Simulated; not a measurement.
# How long does PBE0 take for C2H4AlB?

C2H4AlB (SMILES [AlH2][C]1=CB1) has 8 atoms, and is taken here as neutral and with spin multiplicity 3, which need not be its ground state. A run at the PBE0/def2-TZVPD level (190 basis functions) needed 50 s, on 2 threads of an AMD EPYC (Zen 3).

Neighbour distances include: Al–C 1.93 Å, C–C 1.36 Å, B–C 1.45 to 1.51 Å, Al–H 1.59 Å. Single point, computed with an electronic-structure code. Settings: def2-TZVPD (190 functions); unrestricted. PBE0 took 50 s on 2 threads of an AMD EPYC (Zen 3). Result: energy −345.46599 hartree.

Another geometry was used too. Neighbour distances include: Al–C 1.96 Å, C–C 1.38 Å, B–C 1.47 to 1.52 Å, Al–H 1.55 to 1.56 Å. Single point, computed with an electronic-structure code. Settings: def2-SVP (80 functions); unrestricted; no search from other starts. r²SCAN-D4 took 6.3 s on 2 threads of an AMD EPYC (Zen 3). Result: energy −345.45315 hartree.

The PBE0/def2-TZVPD run was launched with `dft run input.yaml --threads 2 --pin off --max-ram 4350MiB --events-out events.jsonl --progress --plain --runs-dir runs`.

Times are wall-clock times, each measured once on a shared host, where other jobs can slow it. The program was a development build of December 2026, and later builds may differ in speed. Unless noted, its times include a search for a lower state from other starts. The results hold for the settings shown, and need not be converged.
